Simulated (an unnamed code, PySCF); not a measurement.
C3H6N2SSi at 4 levels of theory: results, times and hardware

C3H6N2SSi (SMILES [SiH3]Sc1cnc[nH]1) has 13 atoms, and is taken here as neutral and with spin multiplicity 1. A run at the CCSD(T)/def2-SVP level (136 basis functions) needed 19 s in the unnamed code, on 4 threads of an Arm Neoverse V2.

Neighbour distances include: Si–S 2.17 Å, C–S 1.77 Å, C–N 1.33 to 1.39 Å, C–C 1.39 Å. Single points, computed with the unnamed code. Each run used 4 threads of an Arm Neoverse V2.

Method   Basis                       Energy (hartree)  Correlation energy (hartree)  Wall time  Notes
MP2      def2-TZVPP (323 functions)  −913.74725        −1.17888                      8.7 s      15 frozen orbitals
CCSD(T)  def2-SVP (136 functions)    −913.11399        −1.04073                      19 s       15 frozen orbitals

No ratio is drawn from the two times, since the runs differ in settings.

Another geometry was used too. Neighbour distances include: Si–S 2.15 Å, C–S 1.75 Å, C–N 1.30 to 1.37 Å, C–C 1.37 Å. NMR calculation, computed with PySCF 2.14.0 (with in-house routines). Settings: pcSseg-1 (163 functions); density fitting; BHandHLYP. Result: mean C shielding 53.6 ppm, mean H shielding 25.83 ppm, HOMO–LUMO gap 7.74 eV.

Neighbour distances include: Si–S 2.15 Å, C–S 1.75 Å, C–N 1.30 to 1.37 Å, C–C 1.37 Å. Single point, run with the unnamed code. Settings: def2-SVP (136 functions); no search from other starts. r²SCAN-D4 took 2.0 s on 4 threads of an Arm Neoverse V2. Result: energy −914.56137 hartree.

The CCSD(T)/def2-SVP run was launched with:
    dft run input.yaml --threads 4 --pin off --max-ram 7830MiB --events-out events.jsonl --progress --plain --runs-dir runs

Each time is the wall time of a single run on a shared host, where other jobs can slow it. The unnamed code was a development build of December 2026, and later builds may differ in speed. Unless noted, its times include a search for a lower state from other starts. Results belong to these settings; their convergence is not shown here.
